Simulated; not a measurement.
# The cost of calculations on InH2Cl3

InH2Cl3 has 6 atoms, and is taken here as neutral and with spin multiplicity 1. A geometry optimisation at the B3LYP-D4/def2-SVP level (90 basis functions) needed 27 s, on 2 threads of an Arm Neoverse V1. Every run below took under a minute.

Neighbour distances at the start: In–Cl 2.35 Å, In–H 1.76 Å, Cl–H 1.34 Å. No bond of normal length joins InHCl2 and HCl, which come within 1.87 Å. Geometry optimisation, computed with an electronic-structure code. Settings: def2-SVP (90 functions); core potential. B3LYP-D4 took 27 s on 2 threads of an Arm Neoverse V1. Result: energy −1571.71468 hartree, dipole 4.65 D.

Neighbour distances at the start: In–Cl 2.35 Å, In–H 1.76 Å, Cl–H 1.34 Å. No bond of normal length joins InHCl2 and HCl, which come within 1.86 Å. Geometry optimisation, computed with an electronic-structure code. Settings: def2-SVP (90 functions); core potential. PBE-D4 took 9.7 s on 2 threads of an Intel Xeon Platinum 8488C (Sapphire Rapids). Result: energy −1571.02872 hartree, dipole 4.61 D.

The B3LYP-D4 run was launched with `dft run input.yaml --threads 2 --pin off --max-ram 3072MiB --backend cpu --events-out ev --progress --plain --runs-dir out`.

Times are wall-clock times, each measured once on a shared host, where other jobs can slow it. The program was a development build of December 2026, and later builds may differ in speed. Unless noted, its times include a search for a lower state from other starts. The results hold for the settings shown, and need not be converged.
